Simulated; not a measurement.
# Mg2Si3N3 at 2 levels of theory: results, times and hardware

The system is a crystal of composition Mg2Si3N3. A run at the r²SCAN level (8 atoms, 6×6×12 k mesh) needed 29 s, on 1 thread of an Intel Xeon Platinum 8375C (Ice Lake).

Cell: 8 atoms, space group P-62m, edges of 6.479, 6.479 and 2.741 Å, angles of 90°, 90° and 120°, 12.45 Å³ per atom. Single points with forces and stress, computed with an electronic-structure code. Settings: a 6×6×12 k mesh; no spin polarisation. Hardware for each run: 1 thread of an Intel Xeon Platinum 8375C (Ice Lake).

| Method | Basis | Gap (eV) | Pressure (GPa) | Largest force (eV/Å) | Wall time | Notes |
| --- | --- | --- | --- | --- | --- | --- |
| PBE | PAW, 420 eV | none | 0.0 | 0.000 | 2.3 min | also bands on a path, DOS, Bader charges, populations and fields on a grid |
| r²SCAN | PAW, 500 eV | none | −3.7 | 0.242 | 29 s |  |

No ratio is drawn from the two times, since the runs differ in settings.

The r²SCAN run was launched with `dft run input.yaml --threads 1 --pin off --max-ram 2560MiB --backend cpu --events-out ev --progress --plain --runs-dir out`.

Each time is the wall time of a single run on a host shared with other jobs, which makes it rough. The times of the program are those of a development build of December 2026. Results belong to these settings; their convergence is not shown here.
